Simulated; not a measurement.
# Timings for C2H8SiZn: HF and r²SCAN

C2H8SiZn has 12 atoms, and is taken here as neutral and with spin multiplicity 1. A run at the r²SCAN-D4/def2-SVP level (117 basis functions) finished in 2.4 s, on 2 threads of an Arm Neoverse V1. Every run below took under ten seconds.

Neighbour distances: Si–C 1.90 Å, C–C 1.52 Å, Si–H 1.46 to 1.48 Å, C–H 1.09 Å. No bond of normal length joins C2H8Si and Zn, which come within 2.86 Å. Single points, computed with an electronic-structure code. Each one ran with 2 threads of an Arm Neoverse V1.
- r²SCAN-D4 (def2-SVP, 117 functions; no search from other starts): 2.4 s; energy −2149.38511 hartree
- HF (STO-3G, 45 functions): 8.4 s; energy −2122.26182 hartree

No cost ratio is given, since the runs differ in settings.

The r²SCAN-D4/def2-SVP run was launched with `dft run input.yaml --threads 2 --pin off --max-ram 4350MiB --events-out events.jsonl --progress --plain --runs-dir runs`.

Each time is the wall time of a single run on a host shared with other jobs, which makes it rough. The program was a development build of December 2026, and later builds may differ in speed. Unless noted, its times include a search for a lower state from other starts. Results belong to these settings; their convergence is not shown here.
